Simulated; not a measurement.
# CH6GaInSi: results and run times by method

CH6GaInSi has 10 atoms, and is taken here as neutral and with spin multiplicity 1. A run at the r²SCAN-D4/def2-SVP level (120 basis functions) finished in 2.5 s, on 2 threads of an Intel Xeon Platinum 8375C (Ice Lake). Every run below took under ten seconds.

Neighbour distances include: In–Ga 3.17 Å, In–C 2.34 Å, Ga–Si 2.75 Å, Si–H 1.63 to 1.69 Å. Single points, computed with an electronic-structure code. Hardware for each run: 2 threads of an Intel Xeon Platinum 8375C (Ice Lake).

| Method | Basis | Energy (hartree) | HOMO–LUMO gap (eV) | Wall time | Notes |
| --- | --- | --- | --- | --- | --- |
| r²SCAN-D4 | def2-SVP (120 functions) | −2445.76921 | 1.78 | 2.5 s | no search from other starts; core potential |
| HF | STO-3G (65 functions) | −7910.01968 | – | 6.6 s |  |

No ratio is drawn from the two times, since the runs differ in settings.

The r²SCAN-D4/def2-SVP run was launched with `dft run input.yaml --threads 2 --pin off --max-ram 4350MiB --events-out events.jsonl --progress --plain --runs-dir runs`.

Times are wall-clock times, each measured once on a shared host, where other jobs can slow it. The times of the program are those of a development build of December 2026. Unless noted, its times include a search for a lower state from other starts. The results hold for the settings shown, and need not be converged.
